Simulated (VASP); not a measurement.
# The cost of calculations on Zn

The system is a periodic cell of composition Zn. A run at the r²SCAN level (1 atom, 1×1×1 k mesh) took 7.6 min in VASP, with 1 MPI rank on an AMD EPYC (Zen 5). Every run below took under ten minutes.

Cell: 1 atom, edges of 15.000, 15.500 and 16.000 Å, angles of 90°. Single points, run with VASP 6.6.1. Settings: a 1×1×1 k mesh; no spin polarisation; symmetry off.
- PBE (plane waves to 400 eV with PAW (Zn)): 2.3 min with 1 MPI rank on an Intel Xeon (Emerald Rapids); gap 4.87 eV
- PBEsol (plane waves to 520 eV with PAW (Zn)): 8.5 min with 1 MPI rank on an AMD EPYC 7R13 (Zen 3); gap 4.93 eV
- r²SCAN (plane waves to 440 eV with PAW (Zn); also fields on a grid): 7.6 min with 1 MPI rank on an AMD EPYC (Zen 5); gap 5.36 eV

No ratio to PBE is drawn for r²SCAN, since the runs differ in hardware and settings. The time of r²SCAN includes a first step with PBE, which took 65 s.

Each step of the r²SCAN run was launched with `mpirun -np 1 vasp_gam > vasp.out`.

Times are wall-clock times, each measured once on a shared host, where other jobs can slow it. Gaps lie between the cell's highest filled and lowest empty level on the k mesh. The results hold for the settings shown, and need not be converged.
